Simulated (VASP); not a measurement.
# CdZnO2 at 2 levels of theory: results, times and hardware

The system is a periodic cell of composition CdZnO2. A run at the r²SCAN level (32 atoms, 2×2×2 k mesh) needed 34 min in VASP, with 1 MPI rank on an Intel Xeon.

Cell: 32 atoms, space group P1, edges of 6.403, 6.403 and 9.030 Å, angles of 90°, 11.57 Å³ per atom. Single point with forces and stress, computed with VASP 6.6.1. Settings: plane waves to 580 eV with PAW (Cd, O, Zn); a 2×2×2 k mesh; no spin polarisation. r²SCAN took 34 min with 1 MPI rank on an Intel Xeon. Result: gap 0.03 eV, pressure 3.1 GPa, largest force 2.073 eV/Å.

The forces show that the atoms are well away from equilibrium. The time of r²SCAN includes a first step with PBE, which took 12 min.

Cell: 32 atoms, space group P1, edges of 6.403, 6.403 and 9.030 Å, angles of 90°, 11.57 Å³ per atom. Its atoms' positions may differ from those above. Single point with forces and stress, run with VASP 6.6.1. Settings: plane waves to 520 eV with PAW (Cd, O, Zn); a 2×2×2 k mesh; no spin polarisation. PBE took 9.2 min with 1 MPI rank on an AMD EPYC 9R45 (Zen 5). Result: no gap, pressure 8.0 GPa, largest force 0.753 eV/Å.

The forces show that the atoms are well away from equilibrium.

Each step of the r²SCAN run was launched with `mpirun -np 1 vasp_std > vasp.out`.

Times are wall-clock times, each measured once on a shared host, where other jobs can slow it. Gaps are read on the k mesh, which can miss the band edges. The 2×2×2 mesh is coarse, and a denser one would cost more. Results belong to these settings; their convergence is not shown here.
